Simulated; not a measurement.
# The cost of calculations on C2H2FS

C2H2FS (SMILES FC1=C[SH+]1) has 6 atoms, and is taken here with a charge of +1 and with spin multiplicity 1. A run at the r²SCAN-D4/def2-SVP level (70 basis functions) took 2.8 s, on 1 thread of an AMD EPYC (Zen 3). Every run below took under ten seconds.

Neighbour distances include: C–S 1.84 to 1.86 Å, C–F 1.26 Å, C–C 1.29 Å, S–H 1.37 Å. Single points, computed with an electronic-structure code. Each one ran with 1 thread of an AMD EPYC (Zen 3).
- r²SCAN-D4 (def2-SVP, 70 functions; no search from other starts): 2.8 s; energy −574.66165 hartree
- HF (STO-3G, 26 functions): 0.39 s; energy −566.84404 hartree

No cost ratio is given, since the runs differ in settings.

The r²SCAN-D4/def2-SVP run was launched with `dft run input.yaml --threads 1 --pin off --max-ram 2610MiB --events-out events.jsonl --progress --plain --runs-dir runs`.

Each time is the wall time of a single run on a host shared with other jobs, which makes it rough. The times of the program are those of a development build of December 2026. Unless noted, its times include a search for a lower state from other starts. The results hold for the settings shown, and need not be converged.
